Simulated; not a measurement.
# What PBEsol and HSE06 cost for Ge7Si

The system is a periodic cell of composition Ge7Si. A run at the HSE06+SOC level (64 atoms, 1×1×1 k mesh) needed 15 min, on one NVIDIA H100 GPU and 4 threads of an AMD EPYC 7R13 (Zen 3).

Cell: 64 atoms, space group P1, edges of 11.277 Å, angles of 90°, 22.41 Å³ per atom. Single point with forces, populations and analysis of states, computed with an electronic-structure code. Settings: plane waves to 420 eV with fully relativistic PAW; a 1×1×1 k mesh; noncollinear spin. HSE06+SOC took 15 min on one NVIDIA H100 GPU and 4 threads of an AMD EPYC 7R13 (Zen 3). Result: gap 0.82 eV, largest force 0.121 eV/Å.

Starting cell: 64 atoms, space group P1, edges of 11.293 Å, angles of 90°, 22.50 Å³ per atom. Relaxation of the atoms and part of the cell, computed with an electronic-structure code. Further output: populations. Settings: plane waves to 420 eV with PAW; a 1×1×1 shifted k mesh; no spin polarisation; symmetry off. PBEsol took 17 s on one NVIDIA H100 GPU and 4 threads of an AMD EPYC 7R13 (Zen 3). Result: relaxed volume 22.41 Å³/atom, gap 0.68 eV.

The HSE06+SOC run was launched with `dft run in.yaml --threads 4 --pin off --max-ram 42750MiB --runs-dir r --events-out ev --progress --plain --backend cuda --devices 0, --max-vram 37GiB`.

Each time is the wall time of a single run on a shared host, where other jobs can slow it. Other jobs may have used the GPU too. The program was a development build of December 2026, and later builds may differ in speed. With spin, its times can include a search for a lower state. Gaps are read on the k mesh, which can miss the band edges. The results hold for the settings shown, and need not be converged.
